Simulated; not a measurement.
How long does r²SCAN take for LiSiNHCl?

LiSiNHCl (SMILES [SiH]#[N+][Li-][Cl]) has 5 atoms, and is taken here as neutral and with spin multiplicity 1. A run at the r²SCAN-D4/def2-SVP level (64 basis functions) took 1.9 s, on 1 thread of an Arm Neoverse V1. Every run below took under ten seconds.

Neighbour distances: Si–N 1.56 Å, Li–Cl 2.00 Å, Li–N 2.06 Å, Si–H 1.44 Å. Single points, run with an electronic-structure code. Each run used 1 thread of an Arm Neoverse V1.

Method     Basis                    Energy (hartree)  Wall time  Notes
r²SCAN-D4  def2-SVP (64 functions)  −812.16447        1.9 s      no search from other starts
HF         STO-3G (29 functions)    −801.80832        0.20 s

No ratio is drawn from the two times, since the runs differ in settings.

The r²SCAN-D4/def2-SVP run was launched with:
    dft run input.yaml --threads 1 --pin off --max-ram 2610MiB --events-out events.jsonl --progress --plain --runs-dir runs

Each time is the wall time of a single run on a host shared with other jobs, which makes it rough. The times of the program are those of a development build of December 2026. Unless noted, its times include a search for a lower state from other starts. The results hold for the settings shown, and need not be converged.
